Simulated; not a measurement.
FeN3H9F3 at 8 levels of theory: results, times and hardware

FeN3H9F3 has 16 atoms, and is taken here with a charge of −1 and with spin multiplicity 3, which need not be its ground state. A run at the MP2/def2-SVPD level (235 basis functions) needed 63 s, on 4 threads of an Arm Neoverse N1, building on an earlier run.

Neighbour distances: Fe–F 1.96 to 2.05 Å, Fe–N 2.01 to 2.02 Å, N–H 1.02 to 1.05 Å. No bond of normal length joins FeN2H6F3 and NH3, which come within 1.67 Å. Single points, computed with an electronic-structure code. Settings: unrestricted; no search from other starts; started from an earlier run. Hardware for each run: 4 threads of an Arm Neoverse N1.

Method      Basis                       Energy (hartree)  Correlation energy (hartree)  Wall time  Notes
BLYP-D4     def2-TZVPD (360 functions)  −1733.36292       –                             55 s
PBE-D4      def2-TZVPD (360 functions)  −1732.63836       –                             62 s
r²SCAN-D4   def2-TZVPD (360 functions)  −1733.11541       –                             2.1 min
HF          def2-TZVPD (360 functions)  −1729.68765       –                             2.2 min
HSE06-D4    def2-TZVPD (360 functions)  −1732.61214       –                             2.4 min
PBE0-D4     def2-TZVPD (360 functions)  −1732.64130       –                             3.4 min
r²SCANh-D4  def2-TZVPD (360 functions)  −1733.06964       –                             3.4 min
MP2         def2-SVPD (235 functions)   −1730.55029       −1.54948                      63 s       11 frozen orbitals

No ratio to PBE-D4/def2-TZVPD is drawn for the higher levels, because of different settings or a start from an earlier run. The highest filled level lies above zero in at least one run, where the extra charge is then held only by the finite basis. ⟨S²⟩ of the unrestricted determinant reaches 2.56, against 2.00 for a pure spin state.

The MP2/def2-SVPD run was launched with:
    dft run in.yaml --threads 4 --pin off --events-out ev --progress --plain --max-ram 8704MiB

Times are wall-clock times, each measured once on a shared host, where other jobs can slow it. The times of the program are those of a development build of December 2026. Results belong to these settings; their convergence is not shown here.
